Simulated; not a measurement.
# C3H9F3Si2: results and run times by method

C3H9F3Si2 (SMILES C[SiH2]C(C)[Si](F)(F)F) has 17 atoms, and is taken here as neutral and with spin multiplicity 1. A run at the CCSD(T)/def2-SVP level (165 basis functions) needed 18 s, on 4 threads of an AMD EPYC 9R45 (Zen 5). Every run below took under a minute.

Neighbour distances include: Si–F 1.61 Å, Si–C 1.84 to 1.91 Å, C–C 1.54 Å, Si–H 1.50 Å. Single points, computed with an electronic-structure code. Each one ran with 4 threads of an AMD EPYC 9R45 (Zen 5).

| Method | Basis | Energy (hartree) | Correlation energy (hartree) | Wall time | Notes |
| --- | --- | --- | --- | --- | --- |
| MP2 | def2-TZVPP (396 functions) | −996.99200 | −1.51735 | 4.5 s | 16 frozen orbitals |
| CCSD(T) | def2-SVP (165 functions) | −996.01205 | −1.27357 | 18 s | 16 frozen orbitals |

No cost ratio is given, since the runs differ in settings.

Another geometry was used too. Neighbour distances include: Si–F 1.59 Å, Si–C 1.87 to 1.92 Å, C–C 1.54 Å, Si–H 1.47 Å. Single point, computed with an electronic-structure code. Settings: def2-SVP (165 functions); no search from other starts. r²SCAN-D4 took 0.80 s on 4 threads of an AMD EPYC 9R45 (Zen 5). Result: energy −997.71148 hartree.

The CCSD(T)/def2-SVP run was launched with `dft run input.yaml --threads 4 --pin off --max-ram 7830MiB --events-out events.jsonl --progress --plain --runs-dir runs`.

Times are wall-clock times, each measured once on a host shared with other jobs, which makes it rough. The program was a development build of December 2026, and later builds may differ in speed. Unless noted, its times include a search for a lower state from other starts. The results hold for the settings shown, and need not be converged.
